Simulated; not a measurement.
# How long does CCSD(T) take for C2H9B3?

C2H9B3 (SMILES BCBCB) has 14 atoms, and is taken here as neutral and with spin multiplicity 1. A run at the CCSD(T)/def2-SVP level (115 basis functions) took 14 s, on 2 threads of an Arm Neoverse V1. Every run below took under a minute.

Neighbour distances: B–C 1.56 to 1.58 Å, C–H 1.11 to 1.12 Å, B–H 1.21 to 1.22 Å. Single points, computed with an electronic-structure code. Hardware for each run: 2 threads of an Arm Neoverse V1.

| Method | Basis | Energy (hartree) | Correlation energy (hartree) | HOMO–LUMO gap (eV) | Dipole (D) | Wall time | Notes |
| --- | --- | --- | --- | --- | --- | --- | --- |
| PBE0 | def2-SVPD (172 functions) | −155.80718 | – | 6.85 | 0.44 | 6.0 s | also forces |
| MP2 | def2-TZVPP (281 functions) | −155.69963 | −0.65153 | – | – | 8.1 s | 5 frozen orbitals |
| CCSD(T) | def2-SVP (115 functions) | −155.50759 | −0.62426 | – | – | 14 s | 5 frozen orbitals |

No ratio to PBE0/def2-SVPD is drawn for MP2/def2-TZVPP or CCSD(T)/def2-SVP, since the runs differ in settings.

Another geometry was used too. Neighbour distances: B–C 1.56 to 1.58 Å, C–H 1.09 Å, B–H 1.17 Å. Single point, run with an electronic-structure code. Settings: def2-SVP (115 functions); no search from other starts. r²SCAN-D4 took 2.4 s on 2 threads of an Arm Neoverse V1. Result: energy −155.89849 hartree.

The CCSD(T)/def2-SVP run was launched with `dft run input.yaml --threads 2 --pin off --max-ram 4350MiB --events-out events.jsonl --progress --plain --runs-dir runs`.

Each time is the wall time of a single run on a host shared with other jobs, which makes it rough. The program was a development build of December 2026, and later builds may differ in speed. Unless noted, its times include a search for a lower state from other starts. The results hold for the settings shown, and need not be converged.
